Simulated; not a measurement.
# How long does CCSD(T) take for B2P2?

B2P2 has 4 atoms, and is taken here as neutral and with spin multiplicity 5, which need not be its ground state. A run at the CCSD(T)/def2-TZVPP level (146 basis functions) finished in 7.0 s, on 4 threads of an Arm Neoverse V2, building on an earlier run. Every run below took under ten seconds.

Neighbour distances: B–P 1.87 Å. Single points, computed with an electronic-structure code. Settings: unrestricted; no search from other starts. Hardware for each run: 4 threads of an Arm Neoverse V2.

| Method | Basis | Energy (hartree) | Correlation energy (hartree) | Wall time | Notes |
| --- | --- | --- | --- | --- | --- |
| BLYP-D4 | def2-TZVP (136 functions) | −732.22232 | – | 1.1 s | started from an earlier run |
| PBE-D4 | def2-TZVP (136 functions) | −731.85203 | – | 1.2 s | started from an earlier run |
| r²SCAN-D4 | def2-TZVP (136 functions) | −732.15952 | – | 2.8 s | started from an earlier run |
| HF | 6-31G (44 functions) | −730.53108 | – | 0.20 s |  |
| CAM-B3LYP-D4 | def2-TZVP (136 functions) | −732.19035 | – | 1.7 s | started from an earlier run |
| PBE0-D4 | def2-TZVP (136 functions) | −731.90867 | – | 1.4 s | started from an earlier run |
| r²SCANh-D4 | def2-TZVP (136 functions) | −732.15213 | – | 3.1 s | started from an earlier run |
| PBE-QIDH | def2-TZVP (136 functions) | −731.70730 | – | 2.7 s | 12 frozen orbitals; started from an earlier run |
| MP2 | def2-TZVP (136 functions) | −731.09597 | −0.40476 | 0.90 s | 12 frozen orbitals; started from an earlier run |
| RPA@PBE | def2-TZVP (136 functions) | −731.37386 | −0.73430 | 1.4 s | 12 frozen orbitals; started from an earlier run |
| CCSD(T) | def2-TZVPP (146 functions) | −731.16583 | −0.47454 | 7.0 s | 12 frozen orbitals; started from an earlier run |

No ratio to PBE-D4/def2-TZVP is drawn for the higher levels, because of different settings or a start from an earlier run.

The CCSD(T)/def2-TZVPP run was launched with `dft run in.yaml --threads 4 --pin off --events-out ev --progress --plain --max-ram 3916MiB`.

Each time is the wall time of a single run on a host shared with other jobs, which makes it rough. The program was a development build of December 2026, and later builds may differ in speed. Results belong to these settings; their convergence is not shown here.
